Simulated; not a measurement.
# What HF and r²SCAN cost for InAlN2H5F

InAlN2H5F has 10 atoms, and is taken here as neutral and with spin multiplicity 1. A run at the r²SCAN-D4/def2-SVP level (111 basis functions) finished in 2.2 s, on 2 threads of an Intel Xeon Platinum 8259CL (Cascade Lake).

Neighbour distances include: In–Al 2.96 Å, In–F 2.07 Å, Al–N 1.78 Å, Al–H 1.54 Å. Single points, computed with an electronic-structure code. Hardware for each run: 2 threads of an Intel Xeon Platinum 8259CL (Cascade Lake).

| Method | Basis | Energy (hartree) | HOMO–LUMO gap (eV) | Wall time | Notes |
| --- | --- | --- | --- | --- | --- |
| r²SCAN-D4 | def2-SVP (111 functions) | −644.73145 | 3.71 | 2.2 s | no search from other starts; core potential |
| HF | STO-3G (56 functions) | −6130.31038 | – | 0.82 s |  |

No ratio is drawn from the two times, since the runs differ in settings.

The r²SCAN-D4/def2-SVP run was launched with `dft run input.yaml --threads 2 --pin off --max-ram 4350MiB --events-out events.jsonl --progress --plain --runs-dir runs`.

Times are wall-clock times, each measured once on a host shared with other jobs, which makes it rough. The times of the program are those of a development build of December 2026. Unless noted, its times include a search for a lower state from other starts. Results belong to these settings; their convergence is not shown here.
